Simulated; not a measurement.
# W2O6 at 7 levels of theory: results, times and hardware

W2O6 has 8 atoms, and is taken here as neutral and with spin multiplicity 3, which need not be its ground state. A run at the MP2/def2-TZVP level (266 basis functions) took 9.0 s, on 4 threads of an Intel Xeon 6975P-C (Granite Rapids), building on an earlier run. Every run below took under a minute.

Neighbour distances: W–W 2.89 Å, W–O 1.76 to 1.95 Å. Single points, run with an electronic-structure code. Settings: def2-TZVP (266 functions); unrestricted; no search from other starts; core potential; started from an earlier run. Each one ran with 4 threads of an Intel Xeon 6975P-C (Granite Rapids).

| Method | Energy (hartree) | Correlation energy (hartree) | Wall time | Notes |
| --- | --- | --- | --- | --- |
| BLYP-D4 | −586.01404 | – | 4.5 s |  |
| PBE-D4 | −585.69136 | – | 5.5 s |  |
| r²SCAN-D4 | −585.89052 | – | 9.5 s |  |
| HF | −582.30889 | – | 15 s |  |
| LC-ωPBE | −585.69168 | – | 13 s |  |
| PBE0-D4 | −585.48187 | – | 14 s |  |
| MP2 | −584.53847 | −2.22958 | 9.0 s | 6 frozen orbitals |

No ratio to PBE-D4 is drawn for the higher levels, because of a start from an earlier run. ⟨S²⟩ of the unrestricted determinant reaches 2.28, against 2.00 for a pure spin state.

The MP2 run was launched with `dft run in.yaml --threads 4 --pin off --events-out ev --progress --plain --max-ram 8704MiB`.

Each time is the wall time of a single run on a host shared with other jobs, which makes it rough. The times of the program are those of a development build of December 2026. The results hold for the settings shown, and need not be converged.
